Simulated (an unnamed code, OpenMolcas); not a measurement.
# What r²SCAN0 cost for SnSe

SnSe has 2 atoms, and is taken here with a charge of −1 and with spin multiplicity 2. A run at the r²SCAN0/def2-mTZVP level (72 basis functions) finished in 4.1 s in the unnamed code, on 4 threads of an Arm Neoverse V1.

Neighbour distances: Sn–Se 2.33 Å. Single point with forces, run with the unnamed code. Settings: def2-mTZVP (72 functions); unrestricted; core potential. r²SCAN0 took 4.1 s on 4 threads of an Arm Neoverse V1. Result: energy −2615.96973 hartree.

Another geometry was used too. Neighbour distances: Sn–Se 2.34 Å. Single point, computed with OpenMolcas 26.06. Settings: cc-pVTZ-PP (78 functions); unrestricted; Cholesky decomposition; core potential; revPBE. Result: energy −587.67696 hartree.

The highest filled level lies above zero in at least one run, where the extra charge is then held only by the finite basis.

The r²SCAN0/def2-mTZVP run was launched with `dft run in.yaml --threads 4 --pin off --events-out ev --progress --plain --max-ram 10444MiB`.

Times are wall-clock times, each measured once on a host shared with other jobs, which makes it rough. The times of the unnamed code are those of a development build of December 2026. Unless noted, its times include a search for a lower state from other starts. The results hold for the settings shown, and need not be converged.
